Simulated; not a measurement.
# Timings for Mg16Ge3Si5: PBEsol and HSE06

The system is a periodic cell of composition Mg16Ge3Si5. A run at the HSE06 level (96 atoms, 1×1×1 k mesh) needed 40 s, on one NVIDIA GB200 GPU and 8 threads of an Arm Neoverse V2. Every run below took under a minute.

Cell: 96 atoms, space group P1, edges of 12.677 Å, angles of 90°, 21.22 Å³ per atom. Single point with forces, populations and analysis of states, computed with an electronic-structure code. Settings: plane waves to 420 eV with PAW; a 1×1×1 k mesh; no spin polarisation. HSE06 took 40 s on one NVIDIA GB200 GPU and 8 threads of an Arm Neoverse V2. Result: gap 0.50 eV, largest force 0.023 eV/Å.

Starting cell: 96 atoms, space group P1, edges of 12.679 Å, angles of 90°, 21.23 Å³ per atom. Relaxation of the atoms and part of the cell, run with an electronic-structure code. Further output: populations. Settings: plane waves to 420 eV with PAW; a 1×1×1 shifted k mesh; no spin polarisation; symmetry off. PBEsol took 5.6 s on one NVIDIA GB200 GPU and 8 threads of an Arm Neoverse V2. Result: relaxed volume 21.22 Å³/atom, gap 0.55 eV.

The HSE06 run was launched with `dft run in.yaml --threads 8 --pin off --max-ram 118750MiB --runs-dir r --events-out ev --progress --plain --backend cuda --devices 0, --max-vram 170GiB`.

Each time is the wall time of a single run on a host shared with other jobs, which makes it rough. Other jobs may have used the GPU too. The times of the program are those of a development build of December 2026. Gaps are read on the k mesh, which can miss the band edges. Results belong to these settings; their convergence is not shown here.
